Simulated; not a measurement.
# The cost of calculations on SnH4SO

SnH4SO (SMILES [OH][SnH2][SH]) has 7 atoms, and is taken here as neutral and with spin multiplicity 1. A run at the CCSD(T)/def2-TZVPP level (179 basis functions) took 44 s, on 2 threads of an AMD EPYC 9B14.

Neighbour distances include: Sn–S 2.40 Å, Sn–O 1.96 Å, Sn–H 1.70 Å, S–H 1.34 Å. Single points, run with an electronic-structure code. Settings: core potential. Each one ran with 2 threads of an AMD EPYC 9B14.

| Method | Basis | Energy (hartree) | Correlation energy (hartree) | HOMO–LUMO gap (eV) | Dipole (D) | Wall time | Notes |
| --- | --- | --- | --- | --- | --- | --- | --- |
| LDA | def2-TZVPP (179 functions) | −687.92237 | – | 4.66 | – | 0.90 s |  |
| revPBE-D4 | def2-TZVPP (179 functions) | −690.16100 | – | 4.80 | – | 1.4 s |  |
| B97M-V | def2-TZVPP (179 functions) | −690.08089 | – | 5.41 | – | 5.5 s |  |
| r²SCAN-D4 | def2-TZVPP (179 functions) | −690.21757 | – | 5.35 | 0.55 | 3.1 s | also forces |
| HSE06-D4 | def2-TZVPP (179 functions) | −689.97482 | – | 6.17 | – | 2.3 s |  |
| PBE0-D4 | def2-TZVPP (179 functions) | −689.98782 | – | 6.94 | – | 2.0 s |  |
| r²SCANh-D4 | def2-TZVPP (179 functions) | −690.19896 | – | 6.14 | – | 3.5 s |  |
| PBE-QIDH | def2-TZVPP (179 functions) | −689.69359 | – | – | – | 3.5 s | 10 frozen orbitals |
| MP2 | def2-QZVPP (329 functions) | −689.17539 | −1.00427 | – | – | 8.5 s | 10 frozen orbitals |
| RPA@PBE | def2-TZVPP (179 functions) | −689.27174 | −1.16905 | – | – | 4.5 s | 10 frozen orbitals |
| CCSD(T) | def2-TZVPP (179 functions) | −688.95795 | −0.80448 | – | – | 44 s | 10 frozen orbitals |

With matching settings and hardware, PBE-QIDH/def2-TZVPP took about 2.4 times as long as revPBE-D4/def2-TZVPP, RPA@PBE/def2-TZVPP about 3.1 times and CCSD(T)/def2-TZVPP about 30 times. No ratio to revPBE-D4/def2-TZVPP is drawn for r²SCAN-D4/def2-TZVPP or MP2/def2-QZVPP, since the runs differ in settings.

The CCSD(T)/def2-TZVPP run was launched with `dft run in.yaml --threads 2 --pin off --events-out ev --progress --plain --max-ram 4352MiB`.

Times are wall-clock times, each measured once on a shared host, where other jobs can slow it. The program was a development build of December 2026, and later builds may differ in speed. Unless noted, its times include a search for a lower state from other starts. The results hold for the settings shown, and need not be converged.
